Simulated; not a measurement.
# The cost of calculations on CH2FSi2

CH2FSi2 has 6 atoms, and is taken here with a charge of +1 and with spin multiplicity 1. A run at the CCSD(T)/def2-TZVPP level (174 basis functions) finished in 33 s, on 2 threads of an Arm Neoverse V2. Every run below took under a minute.

Neighbour distances: Si–F 1.55 Å, Si–C 1.73 to 1.74 Å, Si–H 1.47 Å, C–H 1.10 Å. Single points, run with an electronic-structure code. Settings: def2-TZVPP (174 functions). Each one ran with 2 threads of an Arm Neoverse V2.
- PBE-D4: 2.2 s; energy −717.48122 hartree
- r²SCAN-D4: 4.5 s; energy −717.79776 hartree
- B3LYP-D4: 3.8 s; energy −717.97036 hartree
- PBE0-D4: 4.0 s; energy −717.53280 hartree, HOMO–LUMO gap 5.08 eV
- ωB97M-V: 9.5 s; energy −717.85061 hartree
- CCSD(T) (12 frozen orbitals): 33 s; energy −716.79185 hartree, correlation energy −0.63830 hartree

At the same numerical settings on the same kind of machine, r²SCAN-D4 took about 2.0 times as long as PBE-D4, ωB97M-V about 4.3 times and CCSD(T) about 15 times.

The CCSD(T) run was launched with `dft run in.yaml --threads 2 --pin off --events-out ev --progress --plain --max-ram 4352MiB`.

Times are wall-clock times, each measured once on a host shared with other jobs, which makes it rough. The program was a development build of December 2026, and later builds may differ in speed. Unless noted, its times include a search for a lower state from other starts. Results belong to these settings; their convergence is not shown here.
